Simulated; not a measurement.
C3H4Si2: results and run times by method

C3H4Si2 has 9 atoms, and is taken here as neutral and with spin multiplicity 1. A run at the CCSD(T)/pcseg-1 level (98 basis functions) finished in 20 s, on 1 thread of an Intel Xeon at 2.5 GHz (Skylake/Cascade Lake). Every run below took under a minute.

Neighbour distances: Si–C 1.78 to 1.89 Å, C–C 1.26 Å, Si–H 1.53 Å, C–H 1.09 to 1.10 Å. No bond of normal length joins C2Si and CH4Si, which come within 2.71 Å. Single points, run with an electronic-structure code. Settings: pcseg-1 (98 functions). Each run used 1 thread of an Intel Xeon at 2.5 GHz (Skylake/Cascade Lake).

Method        Energy (hartree)  Correlation energy (hartree)  Wall time  Notes
PBE           −694.95500        –                             8.4 s
PBEsol        −693.37101        –                             9.0 s
B97M-V        −695.23943        –                             20 s
HF            −693.47400        –                             5.7 s
B3LYP         −695.45603        –                             9.6 s
HSE06-D3(BJ)  −694.98808        –                             9.7 s
ωB97M-V       −695.30548        –                             27 s
B2PLYP        −695.01235        –                             19 s       13 frozen orbitals
MP2           −694.00194        −0.52795                      7.5 s      13 frozen orbitals
RPA@PBE       −694.35539        −0.92953                      19 s       13 frozen orbitals
CCSD(T)       −694.08534        −0.61134                      20 s       13 frozen orbitals

With matching settings and hardware, ωB97M-V took about 1.3 times as long as B97M-V. No ratio to B97M-V is drawn for the other higher levels, because of different settings, searches for a lower state or possibly different loads on the hosts. MP2 gives 86 % of the correlation energy of CCSD(T).

The CCSD(T) run was launched with:
    dft run in.yaml --threads 1 --pin off --max-ram 2610MiB --events-out events.jsonl --progress --plain --runs-dir runs

Each time is the wall time of a single run on a shared host, where other jobs can slow it. The program was a development build of December 2026, and later builds may differ in speed. Unless noted, its times include a search for a lower state from other starts. Results belong to these settings; their convergence is not shown here.
